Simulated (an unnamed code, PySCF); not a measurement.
What r²SCAN and CCSD(T) cost for C4H5N3Si

C4H5N3Si (SMILES N#Cc1cnn([SiH3])c1) has 13 atoms, and is taken here as neutral and with spin multiplicity 1. A run at the CCSD(T)/def2-SVP level (141 basis functions) finished in 17 s in the unnamed code, on 2 threads of an Intel Xeon 6975P-C (Granite Rapids).

Neighbour distances include: Si–N 1.79 Å, N–N 1.36 Å, C–N 1.17 to 1.36 Å, C–C 1.39 to 1.43 Å. Single points, run with the unnamed code. Each one ran with 2 threads of an Intel Xeon 6975P-C (Granite Rapids).

Method   Basis                       Energy (hartree)  Correlation energy (hartree)  Wall time  Notes
MP2      def2-TZVPP (329 functions)  −608.10114        −1.32908                      14 s       12 frozen orbitals
CCSD(T)  def2-SVP (141 functions)    −607.48441        −1.17689                      17 s       12 frozen orbitals

No cost ratio is given, since the runs differ in settings.

Another geometry was used too. Neighbour distances include: Si–N 1.79 Å, N–N 1.36 Å, C–N 1.16 to 1.36 Å, C–C 1.39 to 1.43 Å. NMR calculation, computed with PySCF 2.14.0 (with in-house routines). Settings: pcSseg-1 (168 functions); density fitting; PBE0. Result: mean C shielding 53.8 ppm, mean H shielding 25.02 ppm, HOMO–LUMO gap 6.81 eV.

Another geometry was used too. Neighbour distances include: Si–N 1.77 Å, N–N 1.34 Å, C–N 1.15 to 1.35 Å, C–C 1.38 to 1.42 Å. Single point, computed with the unnamed code. Settings: def2-SVP (141 functions); no search from other starts. r²SCAN-D4 took 1.8 s on 2 threads of an Intel Xeon 6975P-C (Granite Rapids). Result: energy −608.62047 hartree, HOMO–LUMO gap 5.25 eV.

The CCSD(T)/def2-SVP run was launched with:
    dft run input.yaml --threads 2 --pin off --max-ram 5220MiB --events-out events.jsonl --progress --plain --runs-dir runs

Times are wall-clock times, each measured once on a host shared with other jobs, which makes it rough. The unnamed code was a development build of December 2026, and later builds may differ in speed. Unless noted, its times include a search for a lower state from other starts. The results hold for the settings shown, and need not be converged.
